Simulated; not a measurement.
# C6H18Al2 at 8 levels of theory: results, times and hardware

C6H18Al2 has 26 atoms, and is taken here as neutral and with spin multiplicity 1. A run at the CCSD(T)/def2-TZVPP level finished in 38 s, on one NVIDIA H100 GPU and 5 threads of an AMD EPYC 7R13 (Zen 3). Every run below took under a minute.

Neighbour distances: Al–Al 2.59 Å, Al–C 1.96 to 2.14 Å, C–H 1.10 to 1.11 Å. Single points, run with an electronic-structure code. Settings: def2-TZVPP. Each run used one NVIDIA H100 GPU and 5 threads of an AMD EPYC 7R13 (Zen 3).

| Method | Energy (hartree) | Dipole (D) | Wall time | Notes |
| --- | --- | --- | --- | --- |
| PBE-D4 | −723.88821 | 0.23 | 7.8 s | also forces |
| r²SCAN-D4 | −724.30579 | 0.23 | 6.7 s | also forces |
| B3LYP-D4 | −724.59946 | 0.21 | 5.9 s | also forces |
| PBE0-D4 | −723.98707 | 0.22 | 6.7 s | also forces |
| ωB97M-V | −724.30958 | 0.20 | 9.6 s | also forces |
| PBE-QIDH | −723.76393 | – | 7.4 s |  |
| MP2 | −722.94271 | – | 6.3 s |  |
| CCSD(T) | −723.09392 | – | 38 s |  |

No ratio to PBE-D4 is drawn for the higher levels, because of different settings or a GPU on a shared host.

Times are wall-clock times, each measured once on a host shared with other jobs, which makes it rough. Other jobs may have used the GPU too. The times of the program are those of a development build of December 2026. Unless noted, its times include a search for a lower state from other starts. Results belong to these settings; their convergence is not shown here.
